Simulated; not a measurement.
# ZrAl47N48H: results and run times by method

The system is a supercell of composition ZrAl47N48H. A run at the HSE06 level (97 atoms, 1×1×1 shifted k mesh) took 4.7 min, on 7 threads of an Arm Neoverse V2. Every run below took under five minutes.

Cell: 97 atoms, edges of 9.341, 10.787 and 9.967 Å, angles of 90°, 10.35 Å³ per atom. Single point with forces, populations and analysis of states, run with an electronic-structure code. Settings: plane waves to 420 eV with PAW; a 1×1×1 shifted k mesh; no spin polarisation; symmetry off. HSE06 took 4.7 min on 7 threads of an Arm Neoverse V2. Result: gap 4.47 eV, largest force 0.093 eV/Å.

Starting cell: 97 atoms, edges of 9.341, 10.787 and 9.967 Å, angles of 90°, 10.35 Å³ per atom. Its atoms' positions may differ from those above. Relaxation of the atoms, computed with an electronic-structure code. Further output: populations. Settings: plane waves to 420 eV with PAW; a 1×1×1 shifted k mesh; no spin polarisation; symmetry off. PBEsol took 1.8 min on 7 threads of an Arm Neoverse V2. Result: gap 3.15 eV.

Each time is the wall time of a single run on a shared host, where other jobs can slow it. The program was a development build of December 2026, and later builds may differ in speed. Gaps lie between the cell's highest filled and lowest empty level on the k mesh. Results belong to these settings; their convergence is not shown here.
